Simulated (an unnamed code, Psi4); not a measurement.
# GaH3SO2: results and run times by method

GaH3SO2 (SMILES [OH][Ga]([OH])[SH]) has 7 atoms, and is taken here as neutral and with spin multiplicity 1. A run at the CCSD(T)/def2-TZVPP level (194 basis functions) finished in 44 s in the unnamed code, on 4 threads of an Arm Neoverse V2.

Neighbour distances: Ga–S 2.20 Å, Ga–O 1.77 Å, S–H 1.34 Å, O–H 0.96 Å. Single points, run with the unnamed code. Hardware for each run: 4 threads of an Arm Neoverse V2.

| Method | Basis | Energy (hartree) | Correlation energy (hartree) | HOMO–LUMO gap (eV) | Dipole (D) | Wall time | Notes |
| --- | --- | --- | --- | --- | --- | --- | --- |
| BLYP-D4 | def2-TZVPP (194 functions) | −2475.54024 | – | 4.69 | – | 1.1 s |  |
| revPBE-D4 | def2-TZVPP (194 functions) | −2475.23416 | – | 4.91 | – | 1.1 s |  |
| B97M-V | def2-TZVPP (194 functions) | −2474.96489 | – | 5.40 | – | 4.6 s |  |
| r²SCAN-D4 | def2-TZVPP (194 functions) | −2475.37823 | – | 5.53 | 2.17 | 2.8 s | also forces |
| HSE06-D4 | def2-TZVPP (194 functions) | −2474.92205 | – | 6.30 | – | 1.9 s |  |
| PBE0-D4 | def2-TZVPP (194 functions) | −2474.93658 | – | 7.07 | – | 1.7 s |  |
| ωB97X-V | def2-TZVPP (194 functions) | −2475.19443 | – | 11.48 | – | 4.0 s |  |
| PBE-QIDH | def2-TZVPP (194 functions) | −2474.49461 | – | – | – | 2.9 s | 16 frozen orbitals |
| MP2 | def2-QZVPP (363 functions) | −2473.69070 | −1.19010 | – | – | 8.5 s | 16 frozen orbitals |
| RPA@PBE | def2-TZVPP (194 functions) | −2473.73857 | −1.36746 | – | – | 2.6 s | 16 frozen orbitals |
| CCSD(T) | def2-TZVPP (194 functions) | −2473.37718 | −0.93584 | – | – | 44 s | 16 frozen orbitals |

At the same numerical settings on the same kind of machine, PBE-QIDH/def2-TZVPP took about 2.5 times as long as BLYP-D4/def2-TZVPP, RPA@PBE/def2-TZVPP about 2.2 times and CCSD(T)/def2-TZVPP about 38 times. No ratio to BLYP-D4/def2-TZVPP is drawn for r²SCAN-D4/def2-TZVPP or MP2/def2-QZVPP, since the runs differ in settings.

Neighbour distances at the start: Ga–S 2.22 Å, Ga–O 1.79 to 1.80 Å, S–H 1.36 Å, O–H 0.97 Å. Geometry optimisations, computed with the unnamed code.

| Method | Basis | Energy (hartree) | Dipole (D) | Wall time | Hardware |
| --- | --- | --- | --- | --- | --- |
| PBE-D4 | def2-SVP (93 functions) | −2474.28460 | 2.27 | 18 s | 1 thread, Intel Xeon Platinum 8488C (Sapphire Rapids) |
| r²SCAN-D4 | def2-SVP (93 functions) | −2474.79869 | 2.30 | 27 s | 1 thread, Intel Xeon Platinum 8488C (Sapphire Rapids) |
| PBE0-D4 | def2-TZVP (165 functions) | −2474.93256 | 2.33 | 14 s | 4 threads, Arm Neoverse V2 |

No ratio to PBE-D4/def2-SVP is drawn for r²SCAN-D4/def2-SVP or PBE0-D4/def2-TZVP, because of different hardware or settings or possibly different numbers of steps.

Another geometry was used too. Neighbour distances: Ga–S 2.18 Å, Ga–O 1.78 Å, S–H 1.34 Å, O–H 0.96 Å. Single points, run with Psi4 1.11. Settings: density fitting. Each run used 2 threads of an Intel Xeon 6975P-C (Granite Rapids).

| Method | Basis | Energy (hartree) | Correlation energy (hartree) | HOMO–LUMO gap (eV) | Dipole (D) | Notes |
| --- | --- | --- | --- | --- | --- | --- |
| PBE-D4 | def2-TZVPP (194 functions) | −2474.86932 | – | 4.70 | 2.21 |  |
| r²SCAN-D4 | def2-TZVPP (194 functions) | −2475.37873 | – | 5.37 | 2.30 |  |
| B3LYP-D4 | def2-TZVPP (194 functions) | −2475.56212 | – | 6.27 | 2.24 |  |
| MP2 | def2-QZVPP (363 functions) | −2473.69105 | −1.18979 | – | – | 16 frozen orbitals; density fitting for correlation |
| CCSD(T) | def2-TZVPP (194 functions) | −2473.37845 | −0.93626 | – | – | 16 frozen orbitals; density fitting for correlation |

No ratio to PBE-D4/def2-TZVPP is drawn for the higher levels, since the runs differ in settings.

The CCSD(T)/def2-TZVPP (unnamed code) run was launched with `dft run in.yaml --threads 4 --pin off --events-out ev --progress --plain --max-ram 10444MiB`.

Times are wall-clock times, each measured once on a host shared with other jobs, which makes it rough. The times of the unnamed code are those of a development build of December 2026. Unless noted, its times include a search for a lower state from other starts. The results hold for the settings shown, and need not be converged.
